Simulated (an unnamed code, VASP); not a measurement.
How long does r²SCAN take for MgAuSb?

The system is a crystal of composition MgAuSb. A run at the r²SCAN+U level (6 atoms, 8×8×5 k mesh) took 7.0 min in VASP, with 1 MPI rank on an Intel Xeon Platinum 8559C (Emerald Rapids).

Cell: 6 atoms, space group P4/nmm, edges of 4.402, 4.402 and 6.862 Å, angles of 90°, 22.17 Å³ per atom. Single point with forces and stress, run with the unnamed code. Settings: plane waves to 420 eV with PAW; a 4×4×3 k mesh; no spin polarisation; PBEsol. Result: no gap, pressure −1.2 GPa, largest force 1.072 eV/Å.

The forces show that the atoms are well away from equilibrium.

Another cell: 6 atoms, space group P4/nmm, edges of 4.564, 4.564 and 7.494 Å, angles of 90°, 26.02 Å³ per atom. Single point with forces and stress, computed with VASP 6.6.1. Settings: plane waves to 660 eV with PAW (Au, Mg, Sb); an 8×8×5 k mesh; no spin polarisation. r²SCAN+U (U = 5.96 eV on Au) took 7.0 min with 1 MPI rank on an Intel Xeon Platinum 8559C (Emerald Rapids). Result: no gap, pressure −3.2 GPa, largest force 1.633 eV/Å.

The forces show that the atoms are well away from equilibrium. The time of r²SCAN+U includes a first step with PBE, which took 92 s.

Each step of the r²SCAN+U run was launched with:
    mpirun -np 1 vasp_std > vasp.out

Times are wall-clock times, each measured once on a shared host, where other jobs can slow it. The unnamed code was a development build of December 2026. The results hold for the settings shown, and need not be converged.
